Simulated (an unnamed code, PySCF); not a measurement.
# Timings for C4H9PS: r²SCAN, CCSD(T) and more

C4H9PS (SMILES C=CP(C)(C)=S) has 15 atoms, and is taken here as neutral and with spin multiplicity 1. A run at the CCSD(T)/def2-SVP level (137 basis functions) needed 18 s in the unnamed code, on 4 threads of an Arm Neoverse V2.

Neighbour distances: P–S 1.96 Å, C–P 1.83 to 1.84 Å, C–C 1.34 Å, C–H 1.10 to 1.11 Å. Single points, run with the unnamed code. Each one ran with 4 threads of an Arm Neoverse V2.
- MP2 (def2-TZVPP, 334 functions; 14 frozen orbitals): 11 s; energy −896.09491 hartree, correlation energy −1.01183 hartree
- CCSD(T) (def2-SVP, 137 functions; 14 frozen orbitals): 18 s; energy −895.55146 hartree, correlation energy −0.90943 hartree

No cost ratio is given, since the runs differ in settings.

Another geometry was used too. Neighbour distances: P–S 1.94 Å, C–P 1.82 to 1.84 Å, C–C 1.32 Å, C–H 1.08 to 1.09 Å. NMR calculation with field gradients, computed with PySCF 2.14.0 (with in-house routines). Settings: pcSseg-1 (161 functions); density fitting; PBE0. Result: mean C shielding 101.9 ppm, mean H shielding 28.44 ppm, HOMO–LUMO gap 5.71 eV.

Neighbour distances: P–S 1.94 Å, C–P 1.82 to 1.84 Å, C–C 1.32 Å, C–H 1.08 to 1.09 Å. Single point, computed with the unnamed code. Settings: def2-SVP (137 functions); no search from other starts. r²SCAN-D4 took 1.8 s on 4 threads of an Arm Neoverse V2. Result: energy −896.90281 hartree.

The CCSD(T)/def2-SVP run was launched with `dft run input.yaml --threads 4 --pin off --max-ram 7830MiB --events-out events.jsonl --progress --plain --runs-dir runs`.

Each time is the wall time of a single run on a shared host, where other jobs can slow it. The times of the unnamed code are those of a development build of December 2026. Unless noted, its times include a search for a lower state from other starts. Results belong to these settings; their convergence is not shown here.
